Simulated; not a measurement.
# Timings for C2H3NOSe: LDA, CCSD(T) and more

C2H3NOSe (SMILES O=C=NC[SeH]) has 8 atoms, and is taken here as neutral and with spin multiplicity 1. A run at the CCSD(T)/def2-TZVPP level (214 basis functions) finished in 2.1 min, on 4 threads of an Arm Neoverse V2. Every run below took under five minutes.

Neighbour distances include: C–Se 1.96 Å, C–O 1.16 Å, C–N 1.20 to 1.42 Å, Se–H 1.47 Å. Single points, computed with an electronic-structure code. Hardware for each run: 4 threads of an Arm Neoverse V2.

| Method | Basis | Energy (hartree) | Correlation energy (hartree) | HOMO–LUMO gap (eV) | Dipole (D) | Wall time | Notes |
| --- | --- | --- | --- | --- | --- | --- | --- |
| LDA | def2-TZVPP (214 functions) | −2604.52201 | – | 4.22 | – | 0.95 s |  |
| BLYP-D4 | def2-TZVPP (214 functions) | −2609.62907 | – | 4.20 | – | 1.5 s |  |
| B97M-V | def2-TZVPP (214 functions) | −2609.15555 | – | 4.88 | – | 7.0 s |  |
| r²SCAN-D4 | def2-TZVPP (214 functions) | −2609.50486 | – | 4.76 | 2.15 | 3.8 s | also forces |
| CAM-B3LYP-D4 | def2-TZVPP (214 functions) | −2609.66153 | – | 8.76 | – | 2.8 s |  |
| HSE06-D4 | def2-TZVPP (214 functions) | −2609.10273 | – | 5.60 | – | 2.6 s |  |
| PBE0-D4 | def2-TZVPP (214 functions) | −2609.11008 | – | 6.39 | – | 2.5 s |  |
| PBE-QIDH | def2-TZVPP (214 functions) | −2608.75143 | – | – | – | 4.5 s | 13 frozen orbitals |
| MP2 | def2-QZVPP (407 functions) | −2608.13911 | −1.36992 | – | – | 17 s | 13 frozen orbitals |
| RPA@PBE | def2-TZVPP (214 functions) | −2608.20265 | −1.55573 | – | – | 3.9 s | 13 frozen orbitals |
| CCSD(T) | def2-TZVPP (214 functions) | −2607.78404 | −1.07120 | – | – | 2.1 min | 13 frozen orbitals |

At the same numerical settings on the same kind of machine, PBE-QIDH/def2-TZVPP took about 3.0 times as long as BLYP-D4/def2-TZVPP, RPA@PBE/def2-TZVPP about 2.6 times and CCSD(T)/def2-TZVPP about 83 times. No ratio to BLYP-D4/def2-TZVPP is drawn for r²SCAN-D4/def2-TZVPP or MP2/def2-QZVPP, since the runs differ in settings.

The CCSD(T)/def2-TZVPP run was launched with `dft run in.yaml --threads 4 --pin off --events-out ev --progress --plain --max-ram 10444MiB`.

Times are wall-clock times, each measured once on a host shared with other jobs, which makes it rough. The times of the program are those of a development build of December 2026. Unless noted, its times include a search for a lower state from other starts. The results hold for the settings shown, and need not be converged.
